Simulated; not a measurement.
# The cost of calculations on CH3SSi

CH3SSi has 6 atoms, and is taken here with a charge of +1 and with spin multiplicity 1. A run at the CCSD(T)/def2-TZVPP level (157 basis functions) needed 10 s, on 2 threads of an Arm Neoverse V2. Every run below took under a minute.

Neighbour distances: C–S 1.72 Å, Si–C 1.74 Å, S–H 1.36 Å, C–H 1.10 Å. Single points, computed with an electronic-structure code. Settings: def2-TZVPP (157 functions). Each run used 2 threads of an Arm Neoverse V2.
- PBE-D4: 1.2 s; energy −726.88708 hartree
- r²SCAN-D4: 2.4 s; energy −727.16956 hartree
- B3LYP-D4: 1.6 s; energy −727.30093 hartree
- PBE0-D4: 1.6 s; energy −726.94517 hartree, HOMO–LUMO gap 4.48 eV
- ωB97M-V: 5.0 s; energy −727.19436 hartree
- CCSD(T) (11 frozen orbitals): 10 s; energy −726.24431 hartree, correlation energy −0.48620 hartree

On like hardware and at like settings, r²SCAN-D4 took about 2.0 times as long as PBE-D4, ωB97M-V about 4.1 times and CCSD(T) about 8.3 times.

The CCSD(T) run was launched with `dft run in.yaml --threads 2 --pin off --events-out ev --progress --plain --max-ram 4352MiB`.

Times are wall-clock times, each measured once on a shared host, where other jobs can slow it. The times of the program are those of a development build of December 2026. Unless noted, its times include a search for a lower state from other starts. Results belong to these settings; their convergence is not shown here.
